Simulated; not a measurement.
# How long does PBE0 take for C18H8S6?

C18H8S6 has 32 atoms, and is taken here with a charge of −1 and with spin multiplicity 2. A run at the PBE0-D4/def2-TZVP level (828 basis functions) needed 16 s, on one NVIDIA H100 GPU and 2 threads of an AMD EPYC 7R13 (Zen 3). Every run below took under a minute.

Neighbour distances: C–S 1.73 to 1.76 Å, C–C 1.38 to 1.44 Å, C–H 1.09 Å. Single points, run with an electronic-structure code. Settings: def2-TZVP (828 functions); unrestricted; no search from other starts; density fitting. Each one ran with one NVIDIA H100 GPU and 2 threads of an AMD EPYC 7R13 (Zen 3).
- PBE-D4 (started from an earlier run): 14 s; energy −3078.45845 hartree
- PBE0-D4: 16 s; energy −3078.66692 hartree

No cost ratio is given, since the runs differ in settings. The highest filled level lies above zero in at least one run, where the extra charge is then held only by the finite basis.

The PBE0-D4 run was launched with `dft run in.yaml --threads 2 --pin off --events-out ev --progress --plain --max-ram 32768MiB --backend cuda --devices 0, --max-vram 18GiB`.

Each time is the wall time of a single run on a host shared with other jobs, which makes it rough. Other jobs may have used the GPU too. The program was a development build of December 2026, and later builds may differ in speed. Results belong to these settings; their convergence is not shown here.
